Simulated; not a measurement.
# C3H7NSi: results and run times by method

C3H7NSi (SMILES NC1=C[SiH2]C1) has 12 atoms, and is taken here as neutral and with spin multiplicity 1. A geometry optimisation at the B3LYP/6-31G level (63 basis functions) needed 34 s, on 1 thread of an Arm Neoverse V1. Every run below took under a minute.

Neighbour distances at the start include: Si–C 1.92 to 1.94 Å, C–N 1.26 Å, C–C 1.33 to 1.58 Å, Si–H 1.45 to 1.49 Å. Geometry optimisations, run with an electronic-structure code.
- PBE-D4 (def2-SVP, 109 functions): 12 s on 4 threads of an Arm Neoverse V2; energy −462.16032 hartree, dipole 2.99 D
- B3LYP (6-31G, 63 functions): 34 s on 1 thread of an Arm Neoverse V1; energy −462.65986 hartree, dipole 2.64 D

No cost ratio is given, since the runs differ in hardware and settings.

The B3LYP/6-31G run was launched with `dft run input.yaml --threads 1 --pin off --max-ram 2048MiB --backend cpu --events-out ev --progress --plain --runs-dir out`.

Each time is the wall time of a single run on a shared host, where other jobs can slow it. The program was a development build of December 2026, and later builds may differ in speed. Unless noted, its times include a search for a lower state from other starts. Results belong to these settings; their convergence is not shown here.
